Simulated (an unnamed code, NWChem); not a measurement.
Timings for Si2NH5O: r²SCAN, CCSD(T) and more

Si2NH5O has 9 atoms, and is taken here as neutral and with spin multiplicity 1. A run at the CCSD(T)/def2-SVP level (89 basis functions) finished in 3.3 s in the unnamed code, on 2 threads of an Arm Neoverse N1.

Neighbour distances include: Si–Si 2.49 Å, Si–O 1.70 Å, Si–N 1.75 Å, Si–H 1.49 Å. Single points, run with the unnamed code. Each one ran with 2 threads of an Arm Neoverse N1.

Method   Basis                       Energy (hartree)  Correlation energy (hartree)  HOMO–LUMO gap (eV)  Dipole (D)  Wall time  Notes
PBE0     def2-TZVPD (208 functions)  −711.76860        –                             6.89                2.05        11 s       also forces
MP2      def2-TZVPP (216 functions)  −710.97773        −0.68121                      –                   –           6.0 s      12 frozen orbitals
CCSD(T)  def2-SVP (89 functions)     −710.50298        −0.59167                      –                   –           3.3 s      12 frozen orbitals

No ratio to PBE0/def2-TZVPD is drawn for MP2/def2-TZVPP or CCSD(T)/def2-SVP, since the runs differ in settings.

Another geometry was used too. Neighbour distances include: Si–Si 2.49 Å, Si–O 1.66 Å, Si–N 1.74 Å, Si–H 1.45 Å. Single points, run with NWChem 7.3.0. Hardware for each run: 1 thread of an Intel Xeon Platinum 8175M (Skylake).

Method   Basis                    Energy (hartree)  Correlation energy (hartree)  HOMO–LUMO gap (eV)  Dipole (D)  Notes
B3LYP    6-31G* (78 functions)    −712.05668        –                             6.44                2.06        Cartesian functions; also forces
CCSD(T)  def2-SVP (89 functions)  −710.49518        −0.58816                      –                   –           12 frozen orbitals

Neighbour distances include: Si–Si 2.49 Å, Si–O 1.66 Å, Si–N 1.74 Å, Si–H 1.45 Å. Single point, run with the unnamed code. Settings: def2-SVP (89 functions); no search from other starts. r²SCAN-D4 took 2.6 s on 2 threads of an Arm Neoverse N1. Result: energy −711.65388 hartree.

The CCSD(T)/def2-SVP (unnamed code) run was launched with:
    dft run input.yaml --threads 2 --pin off --max-ram 4350MiB --events-out events.jsonl --progress --plain --runs-dir runs

Times are wall-clock times, each measured once on a host shared with other jobs, which makes it rough. The times of the unnamed code are those of a development build of December 2026. Unless noted, its times include a search for a lower state from other starts. Results belong to these settings; their convergence is not shown here.
